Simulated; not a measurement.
# CH4OSSiZn at 11 levels of theory: results, times and hardware

CH4OSSiZn (SMILES [SH][Zn][CH]1O[SiH2]1) has 9 atoms, and is taken here as neutral and with spin multiplicity 1. A run at the CCSD(T)/def2-TZVPP level (266 basis functions) finished in 4.4 min, on 4 threads of an Arm Neoverse V1.

Neighbour distances include: Zn–S 2.17 Å, Zn–C 1.93 Å, Si–O 1.66 Å, Si–C 1.81 Å. Single points, run with an electronic-structure code. Hardware for each run: 4 threads of an Arm Neoverse V1.

| Method | Basis | Energy (hartree) | Correlation energy (hartree) | HOMO–LUMO gap (eV) | Dipole (D) | Wall time | Notes |
| --- | --- | --- | --- | --- | --- | --- | --- |
| LDA | def2-TZVPP (266 functions) | −2576.56837 | – | 4.26 | – | 1.8 s |  |
| BLYP-D4 | def2-TZVPP (266 functions) | −2582.96160 | – | 4.23 | – | 2.9 s |  |
| B97M-V | def2-TZVPP (266 functions) | −2582.33926 | – | 4.69 | – | 14 s |  |
| r²SCAN-D4 | def2-TZVPP (266 functions) | −2582.76948 | – | 4.80 | 1.74 | 7.0 s | also forces |
| HSE06-D4 | def2-TZVPP (266 functions) | −2582.23895 | – | 5.54 | – | 5.5 s |  |
| PBE0-D4 | def2-TZVPP (266 functions) | −2582.26030 | – | 6.30 | – | 4.9 s |  |
| r²SCAN0-D4 | def2-TZVPP (266 functions) | −2582.70316 | – | 6.63 | – | 8.5 s |  |
| PBE-QIDH | def2-TZVPP (266 functions) | −2581.81830 | – | – | – | 8.0 s | 21 frozen orbitals |
| MP2 | def2-QZVPP (474 functions) | −2580.75617 | −1.29666 | – | – | 26 s | 21 frozen orbitals |
| RPA@PBE | def2-TZVPP (266 functions) | −2581.08314 | −1.78545 | – | – | 7.0 s | 21 frozen orbitals |
| CCSD(T) | def2-TZVPP (266 functions) | −2580.63294 | −1.24105 | – | – | 4.4 min | 21 frozen orbitals |

On like hardware and at like settings, PBE-QIDH/def2-TZVPP took about 4.5 times as long as LDA/def2-TZVPP, RPA@PBE/def2-TZVPP about 3.9 times and CCSD(T)/def2-TZVPP about 150 times. No ratio to LDA/def2-TZVPP is drawn for r²SCAN-D4/def2-TZVPP or MP2/def2-QZVPP, since the runs differ in settings.

The CCSD(T)/def2-TZVPP run was launched with `dft run in.yaml --threads 4 --pin off --events-out ev --progress --plain --max-ram 10444MiB`.

Times are wall-clock times, each measured once on a host shared with other jobs, which makes it rough. The program was a development build of December 2026, and later builds may differ in speed. Unless noted, its times include a search for a lower state from other starts. Results belong to these settings; their convergence is not shown here.
